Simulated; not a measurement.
# The cost of calculations on KPbBr3

KPbBr3 has 5 atoms, and is taken here as neutral and with spin multiplicity 1. A run at the CCSD(T)/def2-SVP level (146 basis functions) needed 46 s, on 4 threads of an Intel Xeon Platinum 8259CL (Cascade Lake), building on an earlier run. Every run below took under a minute.

Neighbour distances: Pb–Br 2.79 Å, K–Pb 3.78 Å, K–Br 3.21 Å. Single points, run with an electronic-structure code. Settings: no search from other starts; core potential; started from an earlier run. Each one ran with 4 threads of an Intel Xeon Platinum 8259CL (Cascade Lake).

| Method | Basis | Energy (hartree) | Correlation energy (hartree) | HOMO–LUMO gap (eV) | Dipole (D) | Wall time | Notes |
| --- | --- | --- | --- | --- | --- | --- | --- |
| PBE-D4 | def2-TZVP (227 functions) | −8514.20978 | – | 4.23 | 3.92 | 7.5 s | also forces |
| r²SCAN-D4 | def2-TZVP (227 functions) | −8515.56679 | – | 4.78 | – | 12 s |  |
| LC-ωPBE | def2-TZVP (227 functions) | −8514.35689 | – | 9.88 | – | 9.0 s |  |
| PBE0-D4 | def2-TZVP (227 functions) | −8514.49302 | – | 6.09 | – | 16 s |  |
| B2PLYP | def2-TZVP (227 functions) | −8514.02478 | – | – | – | 20 s | 36 frozen orbitals |
| MP2 | def2-TZVP (227 functions) | −8509.91422 | −1.38966 | – | – | 14 s | 36 frozen orbitals |
| RPA@PBE | def2-TZVP (227 functions) | −8510.40809 | −1.95495 | – | – | 12 s | 36 frozen orbitals |
| CCSD(T) | def2-SVP (146 functions) | −8508.36503 | −0.86531 | – | – | 46 s | 36 frozen orbitals |

No ratio to PBE-D4/def2-TZVP is drawn for the higher levels, since the runs differ in settings.

The CCSD(T)/def2-SVP run was launched with `dft run in.yaml --threads 4 --pin off --events-out ev --progress --plain --max-ram 8704MiB`.

Times are wall-clock times, each measured once on a host shared with other jobs, which makes it rough. The program was a development build of December 2026, and later builds may differ in speed. The results hold for the settings shown, and need not be converged.
